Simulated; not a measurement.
# The cost of calculations on HfHOCl2F

HfHOCl2F has 6 atoms, and is taken here as neutral and with spin multiplicity 1. A geometry optimisation at the PBE0/def2-SVP level (101 basis functions) needed 38 s, on 2 threads of an AMD EPYC 7R43 (Zen 3).

Neighbour distances at the start: Hf–Cl 2.52 Å, Hf–F 1.98 Å, Hf–O 2.07 Å, O–H 1.01 Å. Geometry optimisations, computed with an electronic-structure code. Settings: def2-SVP (101 functions); core potential.

| Method | Energy (hartree) | Dipole (D) | Wall time | Hardware |
| --- | --- | --- | --- | --- |
| PBE | −1143.45535 | 2.96 | 76 s | 1 thread, Arm Neoverse N1 |
| PBE0 | −1143.49170 | 3.01 | 38 s | 2 threads, AMD EPYC 7R43 (Zen 3) |

No cost ratio is given, since the runs differ in hardware.

The PBE0 run was launched with `dft run input.yaml --threads 2 --pin off --max-ram 3072MiB --backend cpu --events-out ev --progress --plain --runs-dir out`.

Each time is the wall time of a single run on a shared host, where other jobs can slow it. The program was a development build of December 2026, and later builds may differ in speed. Unless noted, its times include a search for a lower state from other starts. Results belong to these settings; their convergence is not shown here.
